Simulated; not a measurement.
# Timings for C6H22Si6: PBE, PBE0 and more

C6H22Si6 has 34 atoms, and is taken here with a charge of −1 and with spin multiplicity 2. A run at the PBE0-D4/def2-TZVP level (540 basis functions) took 17 s, on one NVIDIA H100 GPU and 2 threads of an AMD EPYC 7R13 (Zen 3). Every run below took under a minute.

Neighbour distances: Si–C 1.90 Å, Si–H 1.51 Å, C–H 1.11 Å. Single points, computed with an electronic-structure code. Settings: def2-TZVP (540 functions); unrestricted; no search from other starts; density fitting. Each one ran with one NVIDIA H100 GPU and 2 threads of an AMD EPYC 7R13 (Zen 3).
- PBE-D4 (started from an earlier run): 13 s; energy −1977.84258 hartree
- PBE0-D4: 17 s; energy −1978.05791 hartree
- r²SCANh-D4 (started from an earlier run): 15 s; energy −1978.74011 hartree

No ratio to PBE-D4 is drawn for PBE0-D4 or r²SCANh-D4, because of different settings or a start from an earlier run. The highest filled level lies above zero in at least one run, where the extra charge is then held only by the finite basis.

The PBE0-D4 run was launched with `dft run in.yaml --threads 2 --pin off --events-out ev --progress --plain --max-ram 32768MiB --backend cuda --devices 0, --max-vram 18GiB`.

Times are wall-clock times, each measured once on a shared host, where other jobs can slow it. Other jobs may have used the GPU too. The program was a development build of December 2026, and later builds may differ in speed. Results belong to these settings; their convergence is not shown here.
